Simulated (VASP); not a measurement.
Sn2C: results and run times by method

The system is a crystal of composition Sn2C. A run at the r²SCAN level (6 atoms, 10×10×4 k mesh) finished in 5.7 min in VASP, with 4 MPI ranks on an Intel Xeon Platinum 8259CL (Cascade Lake).

Cell: 6 atoms, space group P-3m1, edges of 3.506, 3.506 and 11.747 Å, angles of 90°, 90° and 120°, 20.84 Å³ per atom. Single points with forces and stress, run with VASP 6.6.1. Settings: plane waves to 520 eV with PAW (C, Sn_d); a 10×10×4 k mesh; no spin polarisation.

Method  Gap (eV)  Pressure (GPa)  Largest force (eV/Å)  Wall time  Hardware                                                Notes
PBE     none      0.0             0.002                 4.7 min    1 MPI rank, Intel Xeon 6975P-C (Granite Rapids)         also bands on a path
r²SCAN  none      −1.8            0.165                 5.7 min    4 MPI ranks, Intel Xeon Platinum 8259CL (Cascade Lake)

No ratio is drawn from the two times, since the runs differ in hardware and settings.

The r²SCAN run was launched with:
    mpirun -np 4 vasp_std > vasp.out

Each time is the wall time of a single run on a host shared with other jobs, which makes it rough. Results belong to these settings; their convergence is not shown here.
